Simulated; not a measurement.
# CH6BGaS at 2 levels of theory: results, times and hardware

CH6BGaS has 10 atoms, and is taken here as neutral and with spin multiplicity 1. A run at the r²SCAN-D4/def2-SVP level (108 basis functions) took 3.9 s, on 2 threads of an Arm Neoverse N1. Every run below took under ten seconds.

Neighbour distances include: Ga–S 2.76 Å, C–S 1.84 Å, B–C 1.63 Å, S–H 1.34 Å. Single points, computed with an electronic-structure code. Hardware for each run: 2 threads of an Arm Neoverse N1.

| Method | Basis | Energy (hartree) | Wall time | Notes |
| --- | --- | --- | --- | --- |
| r²SCAN-D4 | def2-SVP (108 functions) | −2389.09761 | 3.9 s | no search from other starts |
| HF | STO-3G (43 functions) | −2359.23042 | 1.3 s |  |

No cost ratio is given, since the runs differ in settings.

The r²SCAN-D4/def2-SVP run was launched with `dft run input.yaml --threads 2 --pin off --max-ram 4350MiB --events-out events.jsonl --progress --plain --runs-dir runs`.

Each time is the wall time of a single run on a host shared with other jobs, which makes it rough. The times of the program are those of a development build of December 2026. Unless noted, its times include a search for a lower state from other starts. The results hold for the settings shown, and need not be converged.
